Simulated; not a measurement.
# How long does CCSD(T) take for CH2F3InSi?

CH2F3InSi has 8 atoms, and is taken here as neutral and with spin multiplicity 1. A run at the CCSD(T)/def2-SVP level (110 basis functions) needed 22 s, on 2 threads of an Intel Xeon Platinum 8259CL (Cascade Lake).

Neighbour distances include: In–Si 3.05 Å, In–F 2.38 Å, Si–F 1.68 to 1.73 Å, Si–C 1.68 Å. Single points, computed with an electronic-structure code. Settings: core potential. Each run used 2 threads of an Intel Xeon Platinum 8259CL (Cascade Lake).

| Method | Basis | Energy (hartree) | Correlation energy (hartree) | HOMO–LUMO gap (eV) | Dipole (D) | Wall time | Notes |
| --- | --- | --- | --- | --- | --- | --- | --- |
| PBE0 | def2-SVPD (161 functions) | −817.84081 | – | 3.01 | 6.72 | 8.1 s | also forces |
| MP2 | def2-TZVPP (244 functions) | −817.12973 | −1.30952 | – | – | 11 s | 13 frozen orbitals |
| CCSD(T) | def2-SVP (110 functions) | −816.18264 | −0.90314 | – | – | 22 s | 13 frozen orbitals |

No ratio to PBE0/def2-SVPD is drawn for MP2/def2-TZVPP or CCSD(T)/def2-SVP, since the runs differ in settings.

The CCSD(T)/def2-SVP run was launched with `dft run input.yaml --threads 2 --pin off --max-ram 4350MiB --events-out events.jsonl --progress --plain --runs-dir runs`.

Each time is the wall time of a single run on a shared host, where other jobs can slow it. The program was a development build of December 2026, and later builds may differ in speed. Unless noted, its times include a search for a lower state from other starts. The results hold for the settings shown, and need not be converged.
